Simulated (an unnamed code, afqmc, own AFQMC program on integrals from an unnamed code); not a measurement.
SiNH2 at 13 levels of theory: results, times and hardware

SiNH2 has 4 atoms, and is taken here as neutral and with spin multiplicity 2. A run at the CCSDT(Q)/cc-pVTZ level (92 basis functions) took 35 s in the unnamed code, on one NVIDIA H100 GPU and 2 threads of an AMD EPYC 7R13 (Zen 3).

Neighbour distances: Si–N 1.59 Å, Si–H 1.51 Å, N–H 1.01 Å. The geometry need not be a minimum. Single points, computed with the unnamed code.

Method          Basis                       Energy (hartree)  Correlation energy (hartree)  Wall time  Hardware                                            Notes
PBE             cc-pVTZ (92 functions)      −345.19199        –                             2.6 s      1 × NVIDIA H100 + 2 threads, AMD EPYC 7R13 (Zen 3)  unrestricted
r²SCAN          cc-pVTZ (92 functions)      −345.34811        –                             2.8 s      1 × NVIDIA H100 + 2 threads, AMD EPYC 7R13 (Zen 3)  unrestricted
HF              cc-pVTZ (92 functions)      −344.50400        –                             2.3 s      1 thread, AMD EPYC 7R13 (Zen 3)                     unrestricted
B3LYP           cc-pVTZ (92 functions)      −345.42770        –                             2.9 s      1 × NVIDIA H100 + 2 threads, AMD EPYC 7R13 (Zen 3)  unrestricted
PBE0            cc-pVTZ (92 functions)      −345.21370        –                             3.1 s      1 × NVIDIA H100 + 2 threads, AMD EPYC 7R13 (Zen 3)  unrestricted
ωB97M-V         cc-pVTZ (92 functions)      −345.35744        –                             6.0 s      1 × NVIDIA H100 + 2 threads, AMD EPYC 7R13 (Zen 3)  unrestricted
B2PLYP          cc-pVTZ (92 functions)      −345.24237        –                             2.5 s      1 × NVIDIA H100 + 2 threads, AMD EPYC 7R13 (Zen 3)  6 frozen orbitals; unrestricted
MP2             cc-pVDZ (42 functions)      −344.72293        −0.26645                      1.5 s      1 thread, Arm Neoverse V1                           6 frozen orbitals; restricted open-shell; also forces
RPA@PBE         cc-pVTZ (92 functions)      −345.01186        −0.53616                      1.4 s      1 × NVIDIA H100 + 2 threads, AMD EPYC 7R13 (Zen 3)  6 frozen orbitals; unrestricted
SC-NEVPT2(3,3)  cc-pVTZ (92 functions)      −344.81098        –                             6.5 s      1 × NVIDIA H100 + 2 threads, AMD EPYC 7R13 (Zen 3)  frozen core; restricted open-shell
CCSD(T)         cc-pVTZ (92 functions)      −344.84816        −0.34415                      14 s       1 × NVIDIA H100 + 2 threads, AMD EPYC 7R13 (Zen 3)  6 frozen orbitals; unrestricted
CCSD(T)         def2-QZVPP (187 functions)  −344.88002        −0.36334                      13 s       1 × NVIDIA H100 + 1 thread, AMD EPYC 7R13 (Zen 3)   6 frozen orbitals; unrestricted
CCSDT(Q)        cc-pVTZ (92 functions)      −344.85142        −0.34742                      35 s       1 × NVIDIA H100 + 2 threads, AMD EPYC 7R13 (Zen 3)  6 frozen orbitals; unrestricted

No ratio to PBE/cc-pVTZ is drawn for the higher levels, because of different hardware or settings or searches for a lower state. CCSDT(Q)/cc-pVTZ lies 3.26 millihartree below CCSD(T)/cc-pVTZ. The T1 diagnostic reaches 0.052, so coupled cluster is less dependable here than usual.

Another geometry was used too. Neighbour distances: Si–N 1.80 Å, Si–H 1.49 Å, N–H 1.02 Å. Single point, run with afqmc (an in-house AFQMC program). Settings: cc-pVDZ (42 functions); unrestricted; 11 correlated electrons; integrals made beforehand. AFQMC/HF (phaseless, with the HF trial state; statistical error 0.96 millihartree) result: energy −344.72937 hartree.

The CCSDT(Q)/cc-pVTZ run was launched with:
    dft run in.yaml --threads 2 --pin off --events-out ev --progress --plain --max-ram 16896MiB --backend cuda --devices 0, --max-vram 18GiB

Each time is the wall time of a single run on a shared host, where other jobs can slow it. Other jobs may have used the GPU too. The times of the unnamed code are those of a development build of December 2026. Unless noted, its times include a search for a lower state from other starts. The results hold for the settings shown, and need not be converged.
